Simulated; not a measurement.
# How long does CCSD(T) take for C2H4Cl2?

C2H4Cl2 has 8 atoms, and is taken here as neutral and with spin multiplicity 1. A run at the CCSD(T)/def2-TZVPP level (202 basis functions) took 14 s, on 4 threads of an AMD EPYC 9B45 (Zen 5). Every run below took under a minute.

Neighbour distances: C–Cl 1.73 Å, C–H 1.08 to 1.20 Å. No bond of normal length joins CHCl2 and CH3, which come within 1.36 Å. The geometry comes from a search for a transition state. Single points, run with an electronic-structure code. Each one ran with 4 threads of an AMD EPYC 9B45 (Zen 5).

| Method | Basis | Energy (hartree) | Correlation energy (hartree) | HOMO–LUMO gap (eV) | Wall time | Notes |
| --- | --- | --- | --- | --- | --- | --- |
| LDA | def2-TZVPP (202 functions) | −995.22603 | – | – | 0.40 s |  |
| PBE-D4 | def2-TZVPP (202 functions) | −998.46866 | – | – | 0.55 s |  |
| B97M-V | def2-TZVPP (202 functions) | −998.70160 | – | – | 1.8 s |  |
| r²SCAN-D4 | def2-TZVPP (202 functions) | −998.83254 | – | – | 0.95 s |  |
| HF | STO-3G (32 functions) | −986.06948 | – | – | 0.05 s |  |
| B3LYP-D4 | def2-TZVPP (202 functions) | −998.97961 | – | – | 0.70 s |  |
| PBE0-D4 | def2-TZVPP (202 functions) | −998.53985 | – | 4.50 | 0.80 s |  |
| ωB97M-V | def2-TZVPP (202 functions) | −998.83982 | – | – | 1.9 s |  |
| PBE-QIDH | def2-TZVPP (202 functions) | −998.34954 | – | – | 1.4 s | 12 frozen orbitals |
| MP2 | def2-QZVPP (374 functions) | −997.78707 | −0.81315 | – | 4.9 s | 12 frozen orbitals |
| RPA@PBE | def2-TZVPP (202 functions) | −998.13622 | −1.24516 | – | 1.1 s | 12 frozen orbitals |
| CCSD(T) | def2-TZVPP (202 functions) | −997.78226 | −0.83798 | – | 14 s | 12 frozen orbitals |

At the same numerical settings on the same kind of machine, PBE-QIDH/def2-TZVPP took about 0.75 times as long as B97M-V/def2-TZVPP, RPA@PBE/def2-TZVPP about 0.64 times and CCSD(T)/def2-TZVPP about 7.5 times. A ratio under one can come from fewer iterations or a quieter host. No ratio to B97M-V/def2-TZVPP is drawn for B3LYP-D4/def2-TZVPP, PBE0-D4/def2-TZVPP or MP2/def2-QZVPP, because of different settings or a very short run.

The CCSD(T)/def2-TZVPP run was launched with `dft run in.yaml --threads 4 --pin off --events-out ev --progress --plain --max-ram 9574MiB`.

Times are wall-clock times, each measured once on a host shared with other jobs, which makes it rough. The times of the program are those of a development build of December 2026. Unless noted, its times include a search for a lower state from other starts. The results hold for the settings shown, and need not be converged.
